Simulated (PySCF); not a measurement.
# C2H9BN2 at 5 levels of theory: results, times and hardware

C2H9BN2 (SMILES CNBNC) has 14 atoms, and is taken here as neutral and with spin multiplicity 1. An NMR calculation at the B3LYP/pcSseg-1 level (130 basis functions) took 7.8 s in PySCF, on 1 thread of an Arm Neoverse V2. Every run below took under a minute.

Neighbour distances include: C–N 1.44 Å, B–N 1.41 Å, N–H 1.01 Å, C–H 1.10 to 1.11 Å. NMR calculations, computed with PySCF 2.14.0 (with in-house routines). Settings: pcSseg-1 (130 functions); density fitting. Each run used 1 thread of an Arm Neoverse V2.
- KT3: 12 s; mean C shielding 146.7 ppm, mean H shielding 28.69 ppm, HOMO–LUMO gap 5.40 eV
- PBE: 12 s; mean C shielding 144.1 ppm, mean H shielding 28.52 ppm, HOMO–LUMO gap 5.45 eV
- B3LYP: 7.8 s; mean C shielding 143.9 ppm, mean H shielding 28.77 ppm, HOMO–LUMO gap 7.07 eV
- B97-2: 7.9 s; mean C shielding 148.8 ppm, mean H shielding 28.78 ppm, HOMO–LUMO gap 7.44 eV
- PBE0: 7.9 s; mean C shielding 149.7 ppm, mean H shielding 28.65 ppm, HOMO–LUMO gap 7.68 eV

At the same numerical settings on the same kind of machine, PBE0 took about 0.68 times as long as PBE. A ratio under one can come from fewer iterations or a quieter host.

Each time is the wall time of a single run on a host shared with other jobs, which makes it rough. Results belong to these settings; their convergence is not shown here.
